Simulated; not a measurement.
# Ta8WN6 at 3 levels of theory: results, times and hardware

The system is a supercell of composition Ta8WN6. A run at the r²SCAN level (15 atoms, 4×4×4 k mesh) needed 22 s, on 8 threads of an Intel Xeon at 2.5 GHz (Skylake/Cascade Lake).

Cell: 15 atoms, edges of 6.245 Å, angles of 60°, 11.48 Å³ per atom. Single points with forces, run with an electronic-structure code. Settings: a 4×4×4 k mesh; no spin polarisation. Each run used 8 threads of an Intel Xeon at 2.5 GHz (Skylake/Cascade Lake).
- LDA (plane waves to 420 eV with PAW (an earlier set)): 14 s; no gap, largest force 0.251 eV/Å
- PBEsol (plane waves to 420 eV with PAW (an earlier set)): 14 s; no gap, largest force 0.177 eV/Å
- r²SCAN (plane waves to 500 eV with PAW (an earlier set)): 22 s; no gap, largest force 0.361 eV/Å

No ratio to LDA is drawn for r²SCAN, since the runs differ in settings.

The r²SCAN run was launched with `dft run input.yaml --threads 8 --pin off --max-ram 19783MiB --backend cpu --events-out ev --progress --plain --runs-dir out`.

Times are wall-clock times, each measured once on a host shared with other jobs, which makes it rough. The program was a development build of December 2026, and later builds may differ in speed. The results hold for the settings shown, and need not be converged.
